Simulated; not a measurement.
# CaScBO4: results and run times by method

The system is a periodic cell of composition CaScBO4. A run at the r²SCAN level (28 atoms, 3×7×3 k mesh) finished in 1.7 min, on 2 threads of an Intel Xeon at 2.5 GHz (Skylake/Cascade Lake). Every run below took under five minutes.

Starting cell: 28 atoms, space group Pnma, edges of 10.283, 3.364 and 9.432 Å, angles of 90°, 11.65 Å³ per atom. Relaxation of the atoms, run with an electronic-structure code. Further output: populations and field gradients. Settings: plane waves to 420 eV with PAW; a 3×7×3 k mesh; no spin polarisation. PBE took 2.4 min on 2 threads of an Intel Xeon at 2.5 GHz (Skylake/Cascade Lake). Result: gap 4.28 eV.

Cell: 28 atoms, space group Pnma, edges of 10.283, 3.364 and 9.432 Å, angles of 90°, 11.65 Å³ per atom. Single point with forces, stress, populations and field gradients, run with an electronic-structure code. Settings: plane waves to 500 eV with PAW; a 3×7×3 k mesh; no spin polarisation. r²SCAN took 1.7 min on 2 threads of an Intel Xeon at 2.5 GHz (Skylake/Cascade Lake). Result: gap 4.80 eV, pressure −1.7 GPa, largest force 0.313 eV/Å.

The r²SCAN run was launched with `dft run input.yaml --threads 2 --pin off --max-ram 5120MiB --backend cpu --events-out ev --progress --plain --runs-dir out`.

Times are wall-clock times, each measured once on a shared host, where other jobs can slow it. The times of the program are those of a development build of December 2026. Gaps are read on the k mesh, which can miss the band edges. Results belong to these settings; their convergence is not shown here.
